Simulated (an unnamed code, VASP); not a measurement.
Timings for Li9: PBE and r²SCAN

The system is a slab of composition Li9. A run at the r²SCAN level (9 atoms, 10×10×1 k mesh) finished in 52 min in VASP, with 1 MPI rank on an Intel Xeon (Emerald Rapids).

Starting cell: 9 atoms, edges of 3.433, 3.433 and 29.731 Å, angles of 90°. Relaxation of the atoms, run with the unnamed code. Settings: plane waves to 420 eV with PAW; a 10×10×1 k mesh; no spin polarisation; PBE. Result: no gap.

Another structure of this composition: 9 atoms, edges of 3.477, 3.477 and 29.907 Å, angles of 90°. Single point with forces and stress, computed with VASP 6.6.1. Settings: plane waves to 720 eV with PAW (Li_sv); a 10×10×1 k mesh; no spin polarisation. r²SCAN took 52 min with 1 MPI rank on an Intel Xeon (Emerald Rapids). Result: no gap, largest force 0.087 eV/Å.

The time of r²SCAN includes a first step with PBE, which took 7.1 min.

Each step of the r²SCAN run was launched with:
    mpirun -np 1 vasp_std > vasp.out

Each time is the wall time of a single run on a host shared with other jobs, which makes it rough. The results hold for the settings shown, and need not be converged.
